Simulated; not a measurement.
# C2H3F2Sn: results and run times by method

C2H3F2Sn (SMILES C[C](F)=[Sn+][F]) has 8 atoms, and is taken here with a charge of +1 and with spin multiplicity 1. A run at the r²SCAN-D4/def2-SVP level (97 basis functions) took 3.9 s, on 1 thread of an Intel Xeon at 2.5 GHz (Skylake/Cascade Lake).

Neighbour distances include: Sn–F 2.03 Å, Sn–C 2.56 Å, C–F 1.30 Å, C–C 1.43 Å. Single points, run with an electronic-structure code. Each run used 1 thread of an Intel Xeon at 2.5 GHz (Skylake/Cascade Lake).

| Method | Basis | Energy (hartree) | HOMO–LUMO gap (eV) | Wall time | Notes |
| --- | --- | --- | --- | --- | --- |
| r²SCAN-D4 | def2-SVP (97 functions) | −491.43300 | 2.65 | 3.9 s | no search from other starts; core potential |
| HF | STO-3G (50 functions) | −6235.68321 | – | 2.1 s |  |

No cost ratio is given, since the runs differ in settings.

The r²SCAN-D4/def2-SVP run was launched with `dft run input.yaml --threads 1 --pin off --max-ram 2610MiB --events-out events.jsonl --progress --plain --runs-dir runs`.

Times are wall-clock times, each measured once on a shared host, where other jobs can slow it. The program was a development build of December 2026, and later builds may differ in speed. Unless noted, its times include a search for a lower state from other starts. Results belong to these settings; their convergence is not shown here.
